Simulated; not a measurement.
Timings for C2H6GeO: LDA, CCSD(T) and more

C2H6GeO has 10 atoms, and is taken here as neutral and with spin multiplicity 1. A run at the CCSD(T)/def2-TZVPP level (225 basis functions) finished in 1.8 min, on 4 threads of an Arm Neoverse V2. Every run below took under five minutes.

Neighbour distances include: Ge–O 1.81 Å, Ge–C 1.96 to 2.38 Å, C–O 1.44 Å, C–C 1.54 Å. Single points, computed with an electronic-structure code. Each one ran with 4 threads of an Arm Neoverse V2.

Method     Basis                       Energy (hartree)  Correlation energy (hartree)  HOMO–LUMO gap (eV)  Dipole (D)  Wall time  Notes
LDA        def2-TZVPP (225 functions)  −2227.64205       –                             4.61                –           1.0 s
BLYP-D4    def2-TZVPP (225 functions)  −2232.10202       –                             4.78                –           1.6 s
B97M-V     def2-TZVPP (225 functions)  −2231.68564       –                             5.43                –           8.0 s
r²SCAN-D4  def2-TZVPP (225 functions)  −2231.99831       –                             5.39                2.07        3.9 s      also forces
HSE06-D4   def2-TZVPP (225 functions)  −2231.65028       –                             6.40                –           2.5 s
LC-ωPBE    def2-TZVPP (225 functions)  −2231.72967       –                             12.14               –           2.0 s
PBE0-D4    def2-TZVPP (225 functions)  −2231.65849       –                             7.18                –           2.3 s
PBE-QIDH   def2-TZVPP (225 functions)  −2231.30589       –                             –                   –           4.1 s      12 frozen orbitals
MP2        def2-QZVPP (440 functions)  −2230.68839       −1.13898                      –                   –           17 s       12 frozen orbitals
RPA@PBE    def2-TZVPP (225 functions)  −2230.77549       −1.33798                      –                   –           4.1 s      12 frozen orbitals
CCSD(T)    def2-TZVPP (225 functions)  −2230.39459       −0.89461                      –                   –           1.8 min    12 frozen orbitals

With matching settings and hardware, PBE-QIDH/def2-TZVPP took about 4.1 times as long as LDA/def2-TZVPP, RPA@PBE/def2-TZVPP about 4.1 times and CCSD(T)/def2-TZVPP about 110 times. No ratio to LDA/def2-TZVPP is drawn for r²SCAN-D4/def2-TZVPP or MP2/def2-QZVPP, since the runs differ in settings.

The CCSD(T)/def2-TZVPP run was launched with:
    dft run in.yaml --threads 4 --pin off --events-out ev --progress --plain --max-ram 10444MiB

Times are wall-clock times, each measured once on a shared host, where other jobs can slow it. The times of the program are those of a development build of December 2026. Unless noted, its times include a search for a lower state from other starts. Results belong to these settings; their convergence is not shown here.
